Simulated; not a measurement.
# CH2OZn at 2 levels of theory: results, times and hardware

CH2OZn has 5 atoms, and is taken here with a charge of −1 and with spin multiplicity 2. A run at the PBE-QIDH/def2-SVP level (69 basis functions) finished in 6.5 s, on 2 threads of an Arm Neoverse V2.

Neighbour distances: C–O 1.20 Å, C–H 1.11 Å. No bond of normal length joins CH2O and Zn, which come within 3.34 Å. Single points, computed with an electronic-structure code. Settings: unrestricted. Each run used 2 threads of an Arm Neoverse V2.
- ωB97X-V (def2-TZVPP, 154 functions; also forces): 45 s; energy −1893.69013 hartree
- PBE-QIDH (def2-SVP, 69 functions; 7 frozen orbitals): 6.5 s; energy −1892.76283 hartree

No ratio is drawn from the two times, since the runs differ in settings.

The PBE-QIDH/def2-SVP run was launched with `dft run in.yaml --threads 2 --pin off --events-out ev --progress --plain --max-ram 4352MiB`.

Each time is the wall time of a single run on a host shared with other jobs, which makes it rough. The times of the program are those of a development build of December 2026. Unless noted, its times include a search for a lower state from other starts. The results hold for the settings shown, and need not be converged.
